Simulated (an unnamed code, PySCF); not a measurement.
# The cost of calculations on C5H8F

C5H8F (SMILES C[CH+]C=CCF) has 14 atoms, and is taken here with a charge of +1 and with spin multiplicity 1. A run at the CCSD(T)/def2-SVP level (124 basis functions) took 8.7 s in the unnamed code, on 2 threads of an Intel Xeon 6975P-C (Granite Rapids).

Neighbour distances: C–F 1.36 Å, C–C 1.38 to 1.47 Å, C–H 1.09 to 1.11 Å. Single points, run with the unnamed code. Each run used 2 threads of an Intel Xeon 6975P-C (Granite Rapids).

| Method | Basis | Energy (hartree) | Correlation energy (hartree) | Wall time | Notes |
| --- | --- | --- | --- | --- | --- |
| MP2 | def2-TZVPP (298 functions) | −294.29537 | −1.03772 | 5.4 s | 6 frozen orbitals |
| CCSD(T) | def2-SVP (124 functions) | −293.84075 | −0.92250 | 8.7 s | 6 frozen orbitals |

No cost ratio is given, since the runs differ in settings.

Another geometry was used too. Neighbour distances: C–F 1.36 Å, C–C 1.39 to 1.47 Å, C–H 1.09 to 1.11 Å. NMR calculation, computed with PySCF 2.14.0 (with in-house routines). Settings: pcSseg-1 (142 functions); density fitting; PBE0. Result: mean C shielding 34.0 ppm, mean H shielding 24.73 ppm, HOMO–LUMO gap 4.91 eV.

Another geometry was used too. Neighbour distances: C–F 1.35 Å, C–C 1.37 to 1.46 Å, C–H 1.08 to 1.11 Å. Single point, computed with the unnamed code. Settings: def2-SVP (124 functions); no search from other starts. r²SCAN-D4 took 1.0 s on 2 threads of an Intel Xeon 6975P-C (Granite Rapids). Result: energy −294.47335 hartree.

The CCSD(T)/def2-SVP run was launched with `dft run input.yaml --threads 2 --pin off --max-ram 4350MiB --events-out events.jsonl --progress --plain --runs-dir runs`.

Each time is the wall time of a single run on a host shared with other jobs, which makes it rough. The times of the unnamed code are those of a development build of December 2026. Unless noted, its times include a search for a lower state from other starts. The results hold for the settings shown, and need not be converged.
